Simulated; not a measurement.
# The cost of calculations on Al10

Al10 has 10 atoms, and is taken here with a charge of −1 and with spin multiplicity 4, which need not be its ground state. A run at the MP2/def2-SVPD level (240 basis functions) needed 32 s, on 4 threads of an Arm Neoverse V1, building on an earlier run. Every run below took under a minute.

Neighbour distances: Al–Al 2.61 to 2.88 Å. Single points, run with an electronic-structure code. Settings: unrestricted; no search from other starts; started from an earlier run. Each run used 4 threads of an Arm Neoverse V1.
- PBE-D4 (def2-SVP, 180 functions): 9.0 s; energy −2422.40731 hartree
- r²SCAN-D4 (def2-SVP, 180 functions): 33 s; energy −2423.46349 hartree
- HF (def2-SVP, 180 functions): 20 s; energy −2418.36365 hartree
- B3LYP-D4 (def2-SVP, 180 functions): 16 s; energy −2423.84384 hartree
- PBE0-D4 (def2-SVP, 180 functions): 17 s; energy −2422.60367 hartree
- MP2 (def2-SVPD, 240 functions; 50 frozen orbitals): 32 s; energy −2419.12478 hartree, correlation energy −0.74153 hartree

No ratio to PBE-D4/def2-SVP is drawn for the higher levels, because of different settings or a start from an earlier run. ⟨S²⟩ of the unrestricted determinant reaches 4.93, against 3.75 for a pure spin state.

The MP2/def2-SVPD run was launched with `dft run in.yaml --threads 4 --pin off --events-out ev --progress --plain --max-ram 6963MiB`.

Each time is the wall time of a single run on a host shared with other jobs, which makes it rough. The program was a development build of December 2026, and later builds may differ in speed. The results hold for the settings shown, and need not be converged.
